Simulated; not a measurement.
# How long does CCSD(T) take for C4H11GaO?

C4H11GaO has 17 atoms, and is taken here as neutral and with spin multiplicity 1. A run at the CCSD(T)/def2-TZVP level (255 basis functions) needed 5.1 min, on 8 threads of an Intel Xeon at 2.5 GHz (Skylake/Cascade Lake). Every run below took under ten minutes.

Neighbour distances include: Ga–O 1.80 Å, Ga–C 1.97 to 1.98 Å, C–C 1.52 Å, O–H 0.96 Å. Single points, run with an electronic-structure code. Hardware for each run: 8 threads of an Intel Xeon at 2.5 GHz (Skylake/Cascade Lake).

| Method | Basis | Energy (hartree) | Dipole (D) | Wall time | Notes |
| --- | --- | --- | --- | --- | --- |
| LDA | def2-TZVPP | −2154.16642 | 1.75 | 4.7 s | also forces |
| PBE-D4 | def2-TZVPP | −2158.66484 | 1.68 | 6.4 s | also forces |
| B97M-V | def2-TZVPP | −2158.86425 | 1.68 | 21 s | also forces |
| r²SCAN-D4 | def2-TZVPP | −2159.10984 | 1.74 | 10 s | also forces |
| B3LYP-D4 | def2-TZVPP | −2159.33766 | 1.79 | 13 s | also forces |
| PBE0-D4 | def2-TZVPP | −2158.73286 | 1.80 | 12 s | also forces |
| ωB97M-V | def2-TZVPP | −2159.02814 | 1.80 | 23 s | also forces |
| PBE-QIDH | def2-TZVPP | −2158.35805 | – | 16 s |  |
| MP2 | def2-TZVPP | −2157.29816 | – | 12 s |  |
| CCSD(T) | def2-TZVP (255 functions) | −2157.35796 | – | 5.1 min |  |

At the same numerical settings on the same kind of machine, r²SCAN-D4/def2-TZVPP took about 1.6 times as long as PBE-D4/def2-TZVPP, and ωB97M-V/def2-TZVPP about 3.6 times. No ratio to PBE-D4/def2-TZVPP is drawn for PBE-QIDH/def2-TZVPP, MP2/def2-TZVPP or CCSD(T)/def2-TZVP, since the runs differ in settings.

The CCSD(T)/def2-TZVP run was launched with `dft run input.yaml --threads 8 --pin off --max-ram 18432MiB --backend cpu --events-out ev --progress --plain --runs-dir out`.

Each time is the wall time of a single run on a host shared with other jobs, which makes it rough. The times of the program are those of a development build of December 2026. Unless noted, its times include a search for a lower state from other starts. The results hold for the settings shown, and need not be converged.
